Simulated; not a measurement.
# ZrNH4Cl3: results and run times by method

ZrNH4Cl3 has 9 atoms, and is taken here as neutral and with spin multiplicity 1. A geometry optimisation at the PBE0/def2-SVP level (119 basis functions) finished in 40 s, on 4 threads of an Arm Neoverse V2. Every run below took under a minute.

Neighbour distances at the start: Zr–Cl 2.32 to 2.33 Å, Zr–H 1.85 Å, N–H 1.02 to 1.04 Å. No bond of normal length joins ZrHCl3 and NH3, which come within 1.87 Å. Geometry optimisation, run with an electronic-structure code. Settings: def2-SVP (119 functions); core potential. PBE0 took 40 s on 4 threads of an Arm Neoverse V2. Result: energy −1484.06490 hartree, dipole 5.93 D.

Neighbour distances at the start: Zr–Cl 2.35 to 2.36 Å, Zr–H 1.84 Å, N–H 1.01 to 1.03 Å. No bond of normal length joins ZrHCl3 and NH3, which come within 1.88 Å. Geometry optimisation, computed with an electronic-structure code. Settings: def2-SVP (119 functions); core potential. HF took 40 s on 2 threads of an AMD EPYC 9R14 (Zen 4). Result: energy −1481.60604 hartree, dipole 6.56 D.

The PBE0 run was launched with `dft run input.yaml --threads 4 --pin off --max-ram 5120MiB --backend cpu --events-out ev --progress --plain --runs-dir out`.

Times are wall-clock times, each measured once on a host shared with other jobs, which makes it rough. The program was a development build of December 2026, and later builds may differ in speed. Unless noted, its times include a search for a lower state from other starts. The results hold for the settings shown, and need not be converged.
